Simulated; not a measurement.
# AlSiH5O3: results and run times by method

AlSiH5O3 (SMILES [OH][AlH][O][SiH2]O) has 10 atoms, and is taken here as neutral and with spin multiplicity 1. A run at the CCSD(T)/def2-SVP level (103 basis functions) took 6.9 s, on 2 threads of an Arm Neoverse V1. Every run below took under ten seconds.

Neighbour distances include: Si–O 1.64 to 1.68 Å, Al–O 1.70 to 1.72 Å, Si–H 1.49 Å, Al–H 1.57 Å. Single points, computed with an electronic-structure code. Each run used 2 threads of an Arm Neoverse V1.

| Method | Basis | Energy (hartree) | Correlation energy (hartree) | Wall time | Notes |
| --- | --- | --- | --- | --- | --- |
| MP2 | def2-TZVPP (247 functions) | −759.62038 | −0.92048 | 5.4 s | 13 frozen orbitals |
| CCSD(T) | def2-SVP (103 functions) | −758.97704 | −0.76830 | 6.9 s | 13 frozen orbitals |

No cost ratio is given, since the runs differ in settings.

Another geometry was used too. Neighbour distances include: Si–O 1.62 to 1.64 Å, Al–O 1.64 to 1.67 Å, Si–H 1.45 to 1.46 Å, Al–H 1.50 Å. Single point, computed with an electronic-structure code. Settings: def2-SVP (103 functions); no search from other starts. r²SCAN-D4 took 1.9 s on 2 threads of an Arm Neoverse V1. Result: energy −760.27573 hartree, HOMO–LUMO gap 6.94 eV.

The CCSD(T)/def2-SVP run was launched with `dft run input.yaml --threads 2 --pin off --max-ram 5220MiB --events-out events.jsonl --progress --plain --runs-dir runs`.

Each time is the wall time of a single run on a shared host, where other jobs can slow it. The times of the program are those of a development build of December 2026. Unless noted, its times include a search for a lower state from other starts. The results hold for the settings shown, and need not be converged.
